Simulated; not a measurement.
# C2H5BN: results and run times by method

C2H5BN has 9 atoms, and is taken here with a charge of −1 and with spin multiplicity 1. A run at the B3LYP-D4/def2-TZVPPD level (233 basis functions) finished in 4.4 s, on 2 threads of an Arm Neoverse V1. Every run below took under a minute.

Neighbour distances include: C–N 1.34 Å, C–C 1.40 Å, B–C 1.54 Å, N–H 1.02 Å. Single points, computed with an electronic-structure code. Settings: def2-TZVPPD (233 functions). Hardware for each run: 2 threads of an Arm Neoverse V1.

| Method | Energy (hartree) | HOMO–LUMO gap (eV) | Wall time |
| --- | --- | --- | --- |
| PBE-D4 | −158.62645 | – | 3.8 s |
| r²SCAN-D4 | −158.73583 | – | 7.5 s |
| B3LYP-D4 | −158.85871 | – | 4.4 s |
| PBE0-D4 | −158.63594 | 2.60 | 4.3 s |
| ωB97M-V | −158.75462 | – | 14 s |

On like hardware and at like settings, r²SCAN-D4 took about 2.0 times as long as PBE-D4, and ωB97M-V about 3.7 times. The highest filled level lies above zero in at least one run, where the extra charge is then held only by the finite basis.

The B3LYP-D4 run was launched with `dft run in.yaml --threads 2 --pin off --events-out ev --progress --plain --max-ram 4352MiB`.

Each time is the wall time of a single run on a host shared with other jobs, which makes it rough. The times of the program are those of a development build of December 2026. Unless noted, its times include a search for a lower state from other starts. The results hold for the settings shown, and need not be converged.
